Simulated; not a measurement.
# Timings for C2H5Bi: PBE, PBE0 and more

C2H5Bi has 8 atoms, and is taken here as neutral and with spin multiplicity 3, which need not be its ground state. A run at the PBE0-D4/def2-TZVP level (142 basis functions) finished in 2.6 s, on 4 threads of an Arm Neoverse V2. Every run below took under ten seconds.

Neighbour distances: C–Bi 2.26 Å, C–C 1.33 Å, Bi–H 1.81 Å, C–H 1.09 to 1.10 Å. Single points, computed with an electronic-structure code. Settings: def2-TZVP (142 functions); unrestricted; no search from other starts; core potential. Each one ran with 4 threads of an Arm Neoverse V2.

| Method | Energy (hartree) | Wall time | Notes |
| --- | --- | --- | --- |
| PBE-D4 | −293.58378 | 1.8 s | started from an earlier run |
| r²SCAN-D4 | −293.72255 | 3.8 s | started from an earlier run |
| PBE0-D4 | −293.57187 | 2.6 s |  |

No ratio to PBE-D4 is drawn for r²SCAN-D4 or PBE0-D4, because of different settings or a start from an earlier run.

The PBE0-D4 run was launched with `dft run in.yaml --threads 4 --pin off --events-out ev --progress --plain --max-ram 3916MiB`.

Times are wall-clock times, each measured once on a shared host, where other jobs can slow it. The program was a development build of December 2026, and later builds may differ in speed. The results hold for the settings shown, and need not be converged.
